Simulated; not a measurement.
# What PBE and PBE0 cost for SnH5Br

SnH5Br has 7 atoms, and is taken here as neutral and with spin multiplicity 1. A geometry optimisation at the PBE0/def2-SVP level (83 basis functions) finished in 28 s, on 1 thread of an Intel Xeon 6975P-C (Granite Rapids).

Neighbour distances at the start: Sn–Br 2.57 Å, Sn–H 1.70 to 1.71 Å, H–H 0.72 Å. No bond of normal length joins SnH3Br and H2, which come within 2.04 Å. Geometry optimisation, run with an electronic-structure code. Settings: def2-SVP (83 functions); core potential. PBE0 took 28 s on 1 thread of an Intel Xeon 6975P-C (Granite Rapids). Result: energy −2790.82655 hartree, dipole 2.51 D.

Neighbour distances at the start: Sn–Br 2.57 Å, Sn–H 1.72 Å, H–H 0.72 Å. No bond of normal length joins SnH3Br and H2, which come within 2.05 Å. Geometry optimisation, run with an electronic-structure code. Settings: def2-SVP (83 functions); core potential. PBE took 33 s on 1 thread of an Arm Neoverse V2. Result: energy −2790.71724 hartree, dipole 2.35 D.

The PBE0 run was launched with `dft run input.yaml --threads 1 --pin off --max-ram 2048MiB --backend cpu --events-out ev --progress --plain --runs-dir out`.

Times are wall-clock times, each measured once on a shared host, where other jobs can slow it. The program was a development build of December 2026, and later builds may differ in speed. Unless noted, its times include a search for a lower state from other starts. Results belong to these settings; their convergence is not shown here.
